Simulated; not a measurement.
# Timings for NaSiH3SO: HF and r²SCAN

NaSiH3SO (SMILES [NaH-][O+]=[SiH]S) has 7 atoms, and is taken here as neutral and with spin multiplicity 1. A run at the r²SCAN-D4/def2-SVP level (80 basis functions) finished in 1.8 s, on 2 threads of an Arm Neoverse V1. Every run below took under ten seconds.

Neighbour distances include: Si–S 2.12 Å, Si–O 1.51 Å, Na–O 2.12 Å, S–H 1.33 Å. Single points, run with an electronic-structure code. Hardware for each run: 2 threads of an Arm Neoverse V1.
- r²SCAN-D4 (def2-SVP, 80 functions; no search from other starts): 1.8 s; energy −926.53768 hartree
- HF (STO-3G, 35 functions): 0.14 s; energy −914.07672 hartree

No ratio is drawn from the two times, since the runs differ in settings.

The r²SCAN-D4/def2-SVP run was launched with `dft run input.yaml --threads 2 --pin off --max-ram 4350MiB --events-out events.jsonl --progress --plain --runs-dir runs`.

Each time is the wall time of a single run on a host shared with other jobs, which makes it rough. The program was a development build of December 2026, and later builds may differ in speed. Unless noted, its times include a search for a lower state from other starts. The results hold for the settings shown, and need not be converged.
